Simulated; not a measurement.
# CH2OSi3: results and run times by method

CH2OSi3 has 7 atoms, and is taken here as neutral and with spin multiplicity 1. A geometry optimisation at the r²SCAN-D4/def2-SVP level (92 basis functions) finished in 54 s, on 1 thread of an Arm Neoverse V1. Every run below took under a minute.

Neighbour distances at the start include: Si–Si 2.14 Å, Si–O 1.66 to 1.68 Å, Si–C 1.68 Å, Si–H 1.69 to 1.75 Å. Geometry optimisations, computed with an electronic-structure code. Settings: def2-SVP (92 functions). Each one ran with 1 thread of an Arm Neoverse V1.
- PBE-D4: 37 s; energy −981.91657 hartree, dipole 1.14 D
- r²SCAN-D4: 54 s; energy −982.33121 hartree, dipole 1.00 D

No ratio is drawn from the two times, because of possibly different numbers of steps.

The r²SCAN-D4 run was launched with `dft run input.yaml --threads 1 --pin off --max-ram 2560MiB --backend cpu --events-out ev --progress --plain --runs-dir out`.

Each time is the wall time of a single run on a shared host, where other jobs can slow it. The times of the program are those of a development build of December 2026. Unless noted, its times include a search for a lower state from other starts. The results hold for the settings shown, and need not be converged.
